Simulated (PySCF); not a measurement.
NdNH3F3: results and run times by method

NdNH3F3 has 8 atoms, and is taken here with a charge of −1 and with spin multiplicity 1. A run at the ωB97X level (102 basis functions) took 21 s in PySCF, on 2 threads of an Intel Xeon at 2.5 GHz (Skylake/Cascade Lake), building on an earlier run. Every run below took under a minute.

Neighbour distances: Nd–F 2.28 Å, Nd–N 2.81 Å, N–H 1.02 Å. Single points with forces, run with PySCF 2.14.0. Settings: Nd lcecp-0-SVP with ECP50, F def2-SVP, N def2-SVP, H def2-SVP (102 functions); density fitting; 4 f electrons in the core, outside the multiplicity; started from an earlier run. Each one ran with 2 threads of an Intel Xeon at 2.5 GHz (Skylake/Cascade Lake).

Method  Energy (hartree)  HOMO–LUMO gap (eV)  Wall time
PBE     −383.49414        3.38                19 s
ωB97X   −383.76067        9.55                21 s

No ratio is drawn from the two times, because of a start from an earlier run.

The ωB97X run was launched with:
    OMP_NUM_THREADS=2 python run.py

Times are wall-clock times, each measured once on a shared host, where other jobs can slow it. The results hold for the settings shown, and need not be converged.
